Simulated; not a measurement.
# Timings for CH2AlBCuI: PBE0, CCSD(T) and more

CH2AlBCuI has 7 atoms, and is taken here as neutral and with spin multiplicity 1. A run at the CCSD(T)/def2-SVP level (113 basis functions) took 29 s, on 2 threads of an Arm Neoverse V1. Every run below took under a minute.

Neighbour distances include: Cu–I 2.43 Å, Cu–Al 2.65 Å, Cu–C 2.00 Å, Cu–B 2.21 Å. Single points, computed with an electronic-structure code. Settings: core potential. Each run used 2 threads of an Arm Neoverse V1.
- PBE0 (def2-TZVPD, 242 functions; also forces): 16 s; energy −2244.45108 hartree, HOMO–LUMO gap 3.93 eV, dipole 3.45 D
- MP2 (def2-TZVPP, 246 functions; 16 frozen orbitals): 17 s; energy −2242.97779 hartree, correlation energy −1.71545 hartree
- CCSD(T) (def2-SVP, 113 functions; 16 frozen orbitals): 29 s; energy −2241.69499 hartree, correlation energy −0.82395 hartree

No ratio to PBE0/def2-TZVPD is drawn for MP2/def2-TZVPP or CCSD(T)/def2-SVP, since the runs differ in settings.

The CCSD(T)/def2-SVP run was launched with `dft run input.yaml --threads 2 --pin off --max-ram 4350MiB --events-out events.jsonl --progress --plain --runs-dir runs`.

Each time is the wall time of a single run on a host shared with other jobs, which makes it rough. The times of the program are those of a development build of December 2026. Unless noted, its times include a search for a lower state from other starts. Results belong to these settings; their convergence is not shown here.
